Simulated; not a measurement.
# How long does CCSD(T) take for C5H2ClNS?

C5H2ClNS (SMILES N#Cc1cscc1Cl) has 10 atoms, and is taken here as neutral and with spin multiplicity 1. A run at the CCSD(T)/def2-SVP level (130 basis functions) took 27 s, on 2 threads of an Intel Xeon at 2.7 GHz. Every run below took under a minute.

Neighbour distances include: C–Cl 1.71 Å, C–S 1.71 to 1.72 Å, C–N 1.16 Å, C–C 1.37 to 1.44 Å. Single points, run with an electronic-structure code. Each one ran with 2 threads of an Intel Xeon at 2.7 GHz.
- MP2 (def2-TZVPP, 298 functions; 16 frozen orbitals): 17 s; energy −1103.38496 hartree, correlation energy −1.32135 hartree
- CCSD(T) (def2-SVP, 130 functions; 16 frozen orbitals): 27 s; energy −1102.62793 hartree, correlation energy −1.14275 hartree

No ratio is drawn from the two times, since the runs differ in settings.

Another geometry was used too. Neighbour distances include: C–Cl 1.72 Å, C–S 1.71 to 1.72 Å, C–N 1.15 Å, C–C 1.36 to 1.43 Å. Single point, run with an electronic-structure code. Settings: def2-SVP (130 functions); no search from other starts. r²SCAN-D4 took 2.8 s on 2 threads of an Intel Xeon at 2.7 GHz. Result: energy −1104.20076 hartree.

The CCSD(T)/def2-SVP run was launched with `dft run input.yaml --threads 2 --pin off --max-ram 4350MiB --events-out events.jsonl --progress --plain --runs-dir runs`.

Each time is the wall time of a single run on a host shared with other jobs, which makes it rough. The program was a development build of December 2026, and later builds may differ in speed. Unless noted, its times include a search for a lower state from other starts. Results belong to these settings; their convergence is not shown here.
